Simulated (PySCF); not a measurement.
# How long does PBE0 take for C18H19O3P?

C18H19O3P (SMILES C=C(CP(=O)(c1ccccc1)c1ccccc1)C(=O)OCC) has 41 atoms, and is taken here as neutral and with spin multiplicity 1. An NMR calculation at the PBE0/pcSseg-2 level (1065 basis functions) needed 86 s in PySCF, on 4 threads of an AMD EPYC 9R45 (Zen 5). Every run below took under five minutes.

Neighbour distances include: P–O 1.50 Å, C–P 1.82 to 1.83 Å, C–O 1.21 to 1.43 Å, C–C 1.34 to 1.51 Å. NMR calculations, run with PySCF 2.14.0 (with in-house routines). Settings: pcSseg-2 (1065 functions); density fitting. Hardware for each run: 4 threads of an AMD EPYC 9R45 (Zen 5).

| Method | Mean C shielding (ppm) | Mean H shielding (ppm) | HOMO–LUMO gap (eV) | Wall time |
| --- | --- | --- | --- | --- |
| KT3 | 65.5 | 25.79 | 3.88 | 42 s |
| PBE0 | 58.4 | 25.51 | 5.91 | 86 s |

No ratio is drawn from the two times, since the runs differ in settings.

Times are wall-clock times, each measured once on a shared host, where other jobs can slow it. Results belong to these settings; their convergence is not shown here.
